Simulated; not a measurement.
# What PBE and CCSDT(Q) cost for NaGa

NaGa has 2 atoms, and is taken here with a charge of +1 and with spin multiplicity 4, which need not be its ground state. A run at the CCSDT(Q)/x2c-TZVPPall level (80 basis functions) finished in 72 s, on 1 thread of an Arm Neoverse V1. Every run below took under five minutes.

Neighbour distances: Na–Ga 3.39 Å. The geometry need not be a minimum. Single points, computed with an electronic-structure code. Settings: unrestricted. Each run used 1 thread of an Arm Neoverse V1.

| Method | Basis | Energy (hartree) | Correlation energy (hartree) | Wall time | Notes |
| --- | --- | --- | --- | --- | --- |
| LDA | cc-pVQZ (127 functions) | −2082.89081 | – | 7.5 s |  |
| PBE | cc-pVQZ (127 functions) | −2086.37564 | – | 14 s |  |
| B97M-V | cc-pVQZ (127 functions) | −2086.36392 | – | 61 s |  |
| r²SCAN | cc-pVQZ (127 functions) | −2086.75467 | – | 33 s | also forces |
| HF | cc-pVQZ (127 functions) | −2084.84814 | – | 9.0 s |  |
| B3LYP | cc-pVQZ (127 functions) | −2086.84464 | – | 10 s |  |
| PBE0 | cc-pVQZ (127 functions) | −2086.43957 | – | 7.0 s | also forces |
| ωB97M-V | cc-pVQZ (127 functions) | −2086.66646 | – | 55 s | also forces |
| B2PLYP | cc-pVQZ (127 functions) | −2086.26368 | – | 10 s | 19 frozen orbitals |
| MP2 | STO-3G (27 functions) | −2060.80651 | −0.04619 | 2.8 s | no frozen orbitals; also forces |
| RPA@PBE | cc-pVQZ (127 functions) | −2084.89229 | −0.06838 | 20 s | 19 frozen orbitals |
| CCSD(T) | cc-pVQZ (127 functions) | −2084.86091 | −0.01273 | 54 s | 19 frozen orbitals; also forces |
| CCSDT | cc-pVQZ (127 functions) | −2084.86096 | −0.01277 | 2.4 min | 19 frozen orbitals |
| CCSDT(Q) | x2c-TZVPPall (80 functions) | −2103.96514 | −0.01226 | 72 s | 19 frozen orbitals; also forces |

No ratio to PBE/cc-pVQZ is drawn for the higher levels, because of different settings or searches for a lower state.

Another geometry was used too. No bond of normal length joins Ga and Na, which come within 3.80 Å. The geometry need not be a minimum. Single points, run with an electronic-structure code. Each run used 1 thread of an Arm Neoverse V1.

| Method | Basis | Energy (hartree) | Wall time | Notes |
| --- | --- | --- | --- | --- |
| PBE | cc-pVQZ (127 functions) | −2086.37417 | 16 s | unrestricted |
| full CI | def2-mTZVP (50 functions) | −2084.80187 | 3.2 s | 19 frozen orbitals; restricted open-shell |

No cost ratio is given, since the runs differ in settings.

The CCSDT(Q)/x2c-TZVPPall run was launched with `dft run in.yaml --threads 1 --pin off --events-out ev --progress --plain --max-ram 2393MiB`.

Each time is the wall time of a single run on a host shared with other jobs, which makes it rough. The times of the program are those of a development build of December 2026. Unless noted, its times include a search for a lower state from other starts. The results hold for the settings shown, and need not be converged.
